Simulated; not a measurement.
# What PBE and r²SCAN cost for ZrNi3

The system is a crystal of composition ZrNi3. A relaxation of cell and atoms at the r²SCAN level (4 atoms, 12×12×12 k mesh) needed 92 s, on 1 thread of an Arm Neoverse V2. Every run below took under five minutes.

Starting cell: 4 atoms, space group Pm-3m, edges of 3.754 Å, angles of 90°, 13.23 Å³ per atom. Relaxations of cell and atoms, run with an electronic-structure code. Settings: a 12×12×12 k mesh; no spin polarisation.

| Method | Basis | Relaxed volume (Å³/atom) | Gap (eV) | Wall time | Hardware |
| --- | --- | --- | --- | --- | --- |
| PBE | PAW, 420 eV | 13.21 | none | 16 s | 1 thread, Intel Xeon 6975P-C (Granite Rapids) |
| r²SCAN | PAW, 500 eV | 12.84 | none | 92 s | 1 thread, Arm Neoverse V2 |

No ratio is drawn from the two times, since the runs differ in hardware and settings.

The r²SCAN run was launched with `dft run input.yaml --threads 1 --pin off --max-ram 2560MiB --backend cpu --events-out ev --progress --plain --runs-dir out`.

Times are wall-clock times, each measured once on a shared host, where other jobs can slow it. The program was a development build of December 2026, and later builds may differ in speed. The results hold for the settings shown, and need not be converged.
